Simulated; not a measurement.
How long does CCSDT(Q) take for CHGaN?

CHGaN has 4 atoms, and is taken here with a charge of +1 and with spin multiplicity 3, which need not be its ground state. A run at the CCSDT(Q)/cc-pVDZ level (60 basis functions) finished in 2.1 min, on 1 thread of an Arm Neoverse V1.

Neighbour distances: Ga–C 1.84 Å, C–N 1.21 Å, N–H 1.01 Å. Single points, run with an electronic-structure code. Settings: cc-pVDZ (60 functions); unrestricted. Hardware for each run: 1 thread of an Arm Neoverse V1.

Method    Energy (hartree)  Correlation energy (hartree)  Wall time  Notes
PBE       −2017.48346       –                             3.3 s
revPBE    −2017.72868       –                             3.1 s
r²SCAN    −2017.82032       –                             8.5 s
HF        −2015.76998       –                             5.5 s
B3LYP     −2017.93043       –                             3.2 s
PBE0      −2017.52090       –                             3.7 s
ωB97M-V   −2017.74837       –                             15 s
B2PLYP    −2017.38174       –                             5.5 s      16 frozen orbitals
MP2       −2016.08069       −0.31072                      4.3 s      11 frozen orbitals
RPA@PBE   −2016.22382       −0.49289                      6.5 s      16 frozen orbitals
CCSD      −2016.10443       −0.33446                      22 s       11 frozen orbitals
CCSD(T)   −2016.10107       −0.33109                      17 s       16 frozen orbitals
CCSDT(Q)  −2016.10364       −0.33366                      2.1 min    16 frozen orbitals

No ratio to PBE is drawn for the higher levels, because of searches for a lower state. CCSDT(Q) lies 2.57 millihartree below CCSD(T).

The CCSDT(Q) run was launched with:
    dft run in.yaml --threads 1 --pin off --events-out ev --progress --plain --max-ram 2393MiB

Each time is the wall time of a single run on a host shared with other jobs, which makes it rough. The times of the program are those of a development build of December 2026. Unless noted, its times include a search for a lower state from other starts. The results hold for the settings shown, and need not be converged.
